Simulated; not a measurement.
# Timings for CH4LiNS: PBE, CCSD(T) and more

CH4LiNS has 8 atoms, and is taken here as neutral and with spin multiplicity 1. A run at the CCSD(T)/def2-TZVPP level (179 basis functions) finished in 30 s, on 2 threads of an Arm Neoverse V2.

Neighbour distances include: Li–S 2.20 Å, C–N 1.27 Å, Li–N 1.98 Å, S–H 1.34 Å. Single points, run with an electronic-structure code. Settings: def2-TZVPP (179 functions). Hardware for each run: 2 threads of an Arm Neoverse V2.
- PBE-D4: 2.1 s; energy −500.75156 hartree
- r²SCAN-D4: 3.3 s; energy −500.97519 hartree
- B3LYP-D4: 2.2 s; energy −501.10662 hartree
- PBE0-D4: 2.1 s; energy −500.79466 hartree, HOMO–LUMO gap 3.51 eV
- ωB97M-V: 7.0 s; energy −500.99201 hartree
- CCSD(T) (7 frozen orbitals): 30 s; energy −500.38436 hartree, correlation energy −0.66261 hartree

At the same numerical settings on the same kind of machine, r²SCAN-D4 took about 1.6 times as long as PBE-D4, ωB97M-V about 3.3 times and CCSD(T) about 14 times.

The CCSD(T) run was launched with `dft run in.yaml --threads 2 --pin off --events-out ev --progress --plain --max-ram 4352MiB`.

Each time is the wall time of a single run on a host shared with other jobs, which makes it rough. The times of the program are those of a development build of December 2026. Unless noted, its times include a search for a lower state from other starts. The results hold for the settings shown, and need not be converged.
